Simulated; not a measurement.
# How long does CCSD(T) take for CH6BNO2?

CH6BNO2 (SMILES NB(O)CO) has 11 atoms, and is taken here as neutral and with spin multiplicity 1. A run at the CCSD(T)/def2-TZVPP level (239 basis functions) finished in 2.3 min, on 4 threads of an Arm Neoverse V2. Every run below took under five minutes.

Neighbour distances include: C–O 1.42 Å, B–O 1.38 Å, B–N 1.41 Å, B–C 1.58 Å. Single points, run with an electronic-structure code. Each one ran with 4 threads of an Arm Neoverse V2.

| Method | Basis | Energy (hartree) | Correlation energy (hartree) | HOMO–LUMO gap (eV) | Dipole (D) | Wall time | Notes |
| --- | --- | --- | --- | --- | --- | --- | --- |
| BLYP-D4 | def2-TZVPP (239 functions) | −271.91464 | – | 5.01 | – | 1.9 s |  |
| revPBE-D4 | def2-TZVPP (239 functions) | −271.91033 | – | 5.17 | – | 1.8 s |  |
| B97M-V | def2-TZVPP (239 functions) | −271.93324 | – | 5.91 | – | 7.5 s |  |
| r²SCAN-D4 | def2-TZVPP (239 functions) | −271.83402 | – | 6.29 | 4.33 | 4.2 s | also forces |
| CAM-B3LYP-D4 | def2-TZVPP (239 functions) | −271.87801 | – | 9.83 | – | 2.6 s |  |
| HSE06-D4 | def2-TZVPP (239 functions) | −271.66268 | – | 6.88 | – | 2.4 s |  |
| PBE0-D4 | def2-TZVPP (239 functions) | −271.67681 | – | 7.65 | – | 2.3 s |  |
| B2PLYP | def2-TZVPP (239 functions) | −271.77735 | – | – | – | 4.4 s | 5 frozen orbitals |
| MP2 | def2-QZVPP (465 functions) | −271.48515 | −1.03684 | – | – | 21 s | 5 frozen orbitals |
| RPA@PBE | def2-TZVPP (239 functions) | −271.90415 | −1.51991 | – | – | 5.5 s | 5 frozen orbitals |
| CCSD(T) | def2-TZVPP (239 functions) | −271.46348 | −1.02833 | – | – | 2.3 min | 5 frozen orbitals |

On like hardware and at like settings, B2PLYP/def2-TZVPP took about 2.3 times as long as BLYP-D4/def2-TZVPP, RPA@PBE/def2-TZVPP about 2.8 times and CCSD(T)/def2-TZVPP about 72 times. No ratio to BLYP-D4/def2-TZVPP is drawn for r²SCAN-D4/def2-TZVPP or MP2/def2-QZVPP, since the runs differ in settings.

Times are wall-clock times, each measured once on a host shared with other jobs, which makes it rough. The program was a development build of December 2026, and later builds may differ in speed. Unless noted, its times include a search for a lower state from other starts. Results belong to these settings; their convergence is not shown here.
